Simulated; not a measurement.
# How long does r²SCAN take for ZrNb2N4?

The system is a crystal of composition ZrNb2N4. A run at the r²SCAN level (7 atoms, 10×10×6 k mesh) took 21 s, on 1 thread of an AMD EPYC 9R45 (Zen 5).

Cell: 7 atoms, space group C2/m, edges of 6.019, 6.019 and 5.325 Å, angles of 115.5°, 115.5° and 30.3°, 12.43 Å³ per atom. Single points with forces and stress, run with an electronic-structure code. Settings: a 10×10×6 k mesh; no spin polarisation. Each run used 1 thread of an AMD EPYC 9R45 (Zen 5).

| Method | Basis | Gap (eV) | Pressure (GPa) | Largest force (eV/Å) | Wall time | Notes |
| --- | --- | --- | --- | --- | --- | --- |
| PBE | PAW, 420 eV | none | 0.0 | 0.011 | 78 s | also bands on a path, DOS, Bader charges, populations and fields on a grid |
| r²SCAN | PAW, 500 eV | none | −2.3 | 0.150 | 21 s |  |

No cost ratio is given, since the runs differ in settings.

The r²SCAN run was launched with `dft run input.yaml --threads 1 --pin off --max-ram 2560MiB --backend cpu --events-out ev --progress --plain --runs-dir out`.

Times are wall-clock times, each measured once on a shared host, where other jobs can slow it. The times of the program are those of a development build of December 2026. The results hold for the settings shown, and need not be converged.
